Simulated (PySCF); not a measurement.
Timings for C6H10O: BP86, PBE0 and more

C6H10O (SMILES CCC=CCC=O) has 17 atoms, and is taken here as neutral and with spin multiplicity 1. An NMR calculation at the PBE0/pcSseg-1 level (169 basis functions) needed 21 s in PySCF, on 1 thread of an Arm Neoverse V1. Every run below took under five minutes.

Neighbour distances: C–O 1.20 Å, C–C 1.32 to 1.53 Å, C–H 1.08 to 1.11 Å. NMR calculations, run with PySCF 2.14.0 (with in-house routines). Settings: density fitting. Each one ran with 1 thread of an Arm Neoverse V1.

Method  Basis                        Mean C shielding (ppm)  Mean H shielding (ppm)  HOMO–LUMO gap (eV)  Wall time  Notes
BP86    Sadlej pVTZ (258 functions)  100.2                   28.22                   3.70                80 s
PBE0    pcSseg-1 (169 functions)     92.9                    28.17                   6.33                21 s       also field gradients
ωB97X   pcSseg-1 (169 functions)     95.6                    28.32                   11.02               25 s

No ratio to BP86 is drawn for PBE0/pcSseg-1 or ωB97X/pcSseg-1, since the runs differ in settings.

Times are wall-clock times, each measured once on a host shared with other jobs, which makes it rough. Results belong to these settings; their convergence is not shown here.
